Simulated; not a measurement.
# How long does r²SCAN take for MnCu4?

The system is a crystal of composition MnCu4. A run at the r²SCAN level (5 atoms, 12×12×12 k mesh) finished in 5.7 min, on 1 thread of an Intel Xeon 6975P-C (Granite Rapids). Every run below took under ten minutes.

Cell: 5 atoms, space group I4/m, edges of 4.504 Å, angles of 99.4°, 99.4° and 132.4°, 12.35 Å³ per atom. Single points with forces, stress, bands on a path, DOS, Bader charges, populations and fields on a grid, run with an electronic-structure code. Settings: a 12×12×12 k mesh; spin-polarised. Hardware for each run: 1 thread of an Intel Xeon 6975P-C (Granite Rapids).

| Method | Basis | Gap (eV) | Pressure (GPa) | Largest force (eV/Å) | Net moment (μB) | Wall time | Notes |
| --- | --- | --- | --- | --- | --- | --- | --- |
| PBE | PAW, 420 eV | none | 0.0 | 0.003 | 3.80 | 2.5 min | started from an earlier run |
| r²SCAN | PAW, 500 eV | none | −3.4 | 0.116 | 4.05 | 5.7 min |  |

No ratio is drawn from the two times, since the runs differ in settings.

The r²SCAN run was launched with `dft run input.yaml --threads 1 --pin off --max-ram 2560MiB --backend cpu --events-out ev --progress --plain --runs-dir out`.

Times are wall-clock times, each measured once on a shared host, where other jobs can slow it. The times of the program are those of a development build of December 2026. With spin, its times can include a search for a lower state. Some runs may not have reached the lowest state. The results hold for the settings shown, and need not be converged.
